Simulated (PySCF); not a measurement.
# BSiNH4Cl2 at 9 levels of theory: results, times and hardware

BSiNH4Cl2 has 9 atoms, and is taken here as neutral and with spin multiplicity 1. A run at the CCSD(T)/def2-TZVPP level (244 basis functions) finished in 16 min in PySCF, on 2 threads of an Intel Xeon Platinum 8488C (Sapphire Rapids).

Neighbour distances include: B–Cl 1.76 Å, Si–N 1.75 Å, B–N 1.39 Å, Si–H 1.48 Å. Single points, computed with PySCF 2.14.0. Settings: def2-TZVPP (244 functions); density fitting. Hardware for each run: 2 threads of an Intel Xeon Platinum 8488C (Sapphire Rapids).

| Method | Energy (hartree) | Correlation energy (hartree) | HOMO–LUMO gap (eV) | Dipole (D) | Wall time | Notes |
| --- | --- | --- | --- | --- | --- | --- |
| PBE-D4 | −1291.49043 | – | 5.90 | 2.05 | 14 s |  |
| SVWN5 | −1287.26206 | – | 5.78 | 2.11 | 11 s |  |
| r²SCAN-D4 | −1291.99127 | – | 6.53 | 2.10 | 24 s |  |
| B3LYP-D4 | −1292.19408 | – | 7.77 | 2.10 | 12 s |  |
| PBE0-D4 | −1291.60484 | – | 8.20 | 2.12 | 11 s |  |
| ωB97M-V | −1292.02404 | – | 12.40 | 2.09 | 59 s |  |
| B2PLYP | −1291.67460 | – | – | – | 12 s | 17 frozen orbitals |
| MP2 | −1290.43268 | −0.80855 | – | – | 3.6 s | 17 frozen orbitals |
| CCSD(T) | −1290.52694 | −0.90281 | – | – | 16 min | 17 frozen orbitals |

With matching settings and hardware, B2PLYP took about 0.87 times as long as PBE-D4, MP2 about 0.26 times and CCSD(T) about 69 times. A ratio under one can come from fewer iterations or a quieter host. MP2 gives 90 % of the correlation energy of CCSD(T).

The CCSD(T) run was launched with `python input.py`.

Times are wall-clock times, each measured once on a shared host, where other jobs can slow it. The results hold for the settings shown, and need not be converged.
